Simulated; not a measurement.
# The cost of calculations on C4H7FN2Si

C4H7FN2Si (SMILES N[SiH2]n1ccc(F)c1) has 15 atoms, and is taken here as neutral and with spin multiplicity 1. A run at the CCSD(T)/def2-SVP level (151 basis functions) needed 31 s, on 4 threads of an Arm Neoverse V2. Every run below took under a minute.

Neighbour distances include: Si–N 1.72 to 1.79 Å, C–F 1.34 Å, C–N 1.38 to 1.39 Å, C–C 1.38 to 1.42 Å. Single points, run with an electronic-structure code. Each run used 4 threads of an Arm Neoverse V2.

| Method | Basis | Energy (hartree) | Correlation energy (hartree) | Wall time | Notes |
| --- | --- | --- | --- | --- | --- |
| MP2 | def2-TZVPP (357 functions) | −654.42228 | −1.41775 | 8.4 s | 12 frozen orbitals |
| CCSD(T) | def2-SVP (151 functions) | −653.69932 | −1.22577 | 31 s | 12 frozen orbitals |

No ratio is drawn from the two times, since the runs differ in settings.

Another geometry was used too. Neighbour distances include: Si–N 1.71 to 1.77 Å, C–F 1.35 Å, C–N 1.37 Å, C–C 1.36 to 1.41 Å. Single point, computed with an electronic-structure code. Settings: def2-SVP (151 functions); no search from other starts. r²SCAN-D4 took 1.9 s on 4 threads of an Arm Neoverse V2. Result: energy −654.92069 hartree.

The CCSD(T)/def2-SVP run was launched with `dft run input.yaml --threads 4 --pin off --max-ram 7830MiB --events-out events.jsonl --progress --plain --runs-dir runs`.

Each time is the wall time of a single run on a host shared with other jobs, which makes it rough. The times of the program are those of a development build of December 2026. Unless noted, its times include a search for a lower state from other starts. Results belong to these settings; their convergence is not shown here.
